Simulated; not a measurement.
CH5BN2O: results and run times by method

CH5BN2O (SMILES N=C(O)BN) has 10 atoms, and is taken here as neutral and with spin multiplicity 1. A run at the CCSD(T)/def2-TZVPP level (225 basis functions) needed 2.7 min, on 2 threads of an Arm Neoverse V1.

Neighbour distances include: C–O 1.35 Å, C–N 1.27 Å, B–N 1.38 Å, B–C 1.58 Å. Single points, computed with an electronic-structure code. Hardware for each run: 2 threads of an Arm Neoverse V1.

Method     Basis                       Energy (hartree)  Correlation energy (hartree)  HOMO–LUMO gap (eV)  Dipole (D)  Wall time  Notes
BLYP-D4    def2-TZVPP (225 functions)  −250.78678        –                             4.28                –           2.9 s
revPBE-D4  def2-TZVPP (225 functions)  −250.78867        –                             4.27                –           2.7 s
B97M-V     def2-TZVPP (225 functions)  −250.81142        –                             4.95                –           13 s
r²SCAN-D4  def2-TZVPP (225 functions)  −250.70631        –                             4.73                2.59        6.5 s      also forces
HSE06-D4   def2-TZVPP (225 functions)  −250.54442        –                             5.95                –           3.8 s
LC-ωPBE    def2-TZVPP (225 functions)  −250.67911        –                             11.91               –           3.3 s
PBE0-D4    def2-TZVPP (225 functions)  −250.55764        –                             6.74                –           3.5 s
B2PLYP     def2-TZVPP (225 functions)  −250.65077        –                             –                   –           7.0 s      5 frozen orbitals
MP2        def2-QZVPP (435 functions)  −250.36222        −0.97479                      –                   –           29 s       5 frozen orbitals
RPA@PBE    def2-TZVPP (225 functions)  −250.76252        −1.44110                      –                   –           7.5 s      5 frozen orbitals
CCSD(T)    def2-TZVPP (225 functions)  −250.34915        −0.97342                      –                   –           2.7 min    5 frozen orbitals

With matching settings and hardware, B2PLYP/def2-TZVPP took about 2.5 times as long as BLYP-D4/def2-TZVPP, RPA@PBE/def2-TZVPP about 2.6 times and CCSD(T)/def2-TZVPP about 56 times. No ratio to BLYP-D4/def2-TZVPP is drawn for r²SCAN-D4/def2-TZVPP or MP2/def2-QZVPP, since the runs differ in settings.

The CCSD(T)/def2-TZVPP run was launched with:
    dft run in.yaml --threads 2 --pin off --events-out ev --progress --plain --max-ram 4352MiB

Times are wall-clock times, each measured once on a shared host, where other jobs can slow it. The program was a development build of December 2026, and later builds may differ in speed. Unless noted, its times include a search for a lower state from other starts. The results hold for the settings shown, and need not be converged.
